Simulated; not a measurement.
# Timings for C2H2SSi: HF and r²SCAN

C2H2SSi (SMILES [Si]=C[CH][S-]) has 6 atoms, and is taken here with a charge of −1 and with spin multiplicity 2. A run at the r²SCAN-D4/def2-SVPD level (107 basis functions) took 6.3 s, on 2 threads of an Intel Xeon at 2.5 GHz (Skylake/Cascade Lake).

Neighbour distances: C–S 1.71 Å, Si–C 1.83 Å, C–C 1.36 Å, C–H 1.09 to 1.10 Å. Single points, run with an electronic-structure code. Settings: unrestricted. Each run used 2 threads of an Intel Xeon at 2.5 GHz (Skylake/Cascade Lake).

| Method | Basis | Energy (hartree) | Wall time | Notes |
| --- | --- | --- | --- | --- |
| r²SCAN-D4 | def2-SVPD (107 functions) | −764.71136 | 6.3 s | no search from other starts |
| HF | STO-3G (30 functions) | −754.45547 | 2.8 s |  |

No cost ratio is given, since the runs differ in settings. The highest filled level lies above zero in at least one run, where the extra charge is then held only by the finite basis.

The r²SCAN-D4/def2-SVPD run was launched with `dft run input.yaml --threads 2 --pin off --max-ram 4350MiB --events-out events.jsonl --progress --plain --runs-dir runs`.

Each time is the wall time of a single run on a host shared with other jobs, which makes it rough. The times of the program are those of a development build of December 2026. Unless noted, its times include a search for a lower state from other starts. The results hold for the settings shown, and need not be converged.
